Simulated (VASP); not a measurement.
Timings for CF2: PBE, r²SCAN and more

The system is a periodic cell of composition CF2. A run at the r²SCAN level (3 atoms, 1×1×1 k mesh) finished in 29 min in VASP, with 1 MPI rank on an AMD EPYC 7R43 (Zen 3).

Starting cell: 3 atoms, edges of 15.000, 15.500 and 16.000 Å, angles of 90°. Relaxations of the atoms, run with VASP 6.6.1. Settings: plane waves to 520 eV with PAW (C, F); a 1×1×1 k mesh; no spin polarisation; symmetry off.

Method      Gap (eV)  Wall time  Hardware
PBE-D3(BJ)  3.57      16 min     1 MPI rank, Intel Xeon 6975P-C (Granite Rapids)
PBEsol      3.53      35 min     1 MPI rank, Intel Xeon

No ratio is drawn from the two times, since the runs differ in hardware and settings.

Cell: 3 atoms, edges of 15.000, 15.500 and 16.000 Å, angles of 90°. Its atoms' positions may differ from those above. Single point with forces and stress, run with VASP 6.6.1. Settings: plane waves to 520 eV with PAW (C, F); a 1×1×1 k mesh; no spin polarisation; symmetry off. r²SCAN took 29 min with 1 MPI rank on an AMD EPYC 7R43 (Zen 3). Result: gap 4.26 eV, largest force 0.792 eV/Å.

The forces show that the atoms are well away from equilibrium. The time of r²SCAN includes a first step with PBE, which took 5.1 min.

Each step of the r²SCAN run was launched with:
    mpirun -np 1 vasp_gam > vasp.out

Times are wall-clock times, each measured once on a host shared with other jobs, which makes it rough. Gaps lie between the cell's highest filled and lowest empty level on the k mesh. Results belong to these settings; their convergence is not shown here.
